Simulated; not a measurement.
# What PBE and CCSD(T) cost for Pt2S3

Pt2S3 has 5 atoms, and is taken here as neutral and with spin multiplicity 1. A run at the CCSD(T)/def2-TZVP level (191 basis functions) took 88 s, on 4 threads of an Intel Xeon 6975P-C (Granite Rapids), building on an earlier run. Every run below took under five minutes.

Neighbour distances: Pt–Pt 2.56 Å, Pt–S 2.13 to 2.23 Å, S–S 2.10 Å. Single points, computed with an electronic-structure code. Settings: def2-TZVP (191 functions); no search from other starts; core potential; started from an earlier run. Each one ran with 4 threads of an Intel Xeon 6975P-C (Granite Rapids).

| Method | Energy (hartree) | Correlation energy (hartree) | HOMO–LUMO gap (eV) | Dipole (D) | Wall time | Notes |
| --- | --- | --- | --- | --- | --- | --- |
| PBE-D4 | −1433.03041 | – | 0.44 | 2.59 | 1.4 s | also forces |
| r²SCAN-D4 | −1433.44330 | – | 0.53 | – | 3.0 s |  |
| CAM-B3LYP-D4 | −1433.27803 | – | 3.41 | – | 3.5 s |  |
| PBE0-D4 | −1432.95756 | – | 1.69 | – | 2.8 s |  |
| r²SCAN0-D4 | −1433.25188 | – | 1.73 | – | 3.5 s |  |
| PBE-QIDH | −1432.32122 | – | – | – | 4.3 s | 15 frozen orbitals |
| RPA@PBE | −1431.40519 | −2.10985 | – | – | 6.5 s | 15 frozen orbitals |
| CCSD(T) | −1430.95099 | −1.52586 | – | – | 88 s | 15 frozen orbitals |

No ratio to PBE-D4 is drawn for the higher levels, since the runs differ in settings. The T1 diagnostic reaches 0.072, so coupled cluster is less dependable here than usual.

The CCSD(T) run was launched with `dft run in.yaml --threads 4 --pin off --events-out ev --progress --plain --max-ram 4787MiB`.

Each time is the wall time of a single run on a host shared with other jobs, which makes it rough. The program was a development build of December 2026, and later builds may differ in speed. Results belong to these settings; their convergence is not shown here.
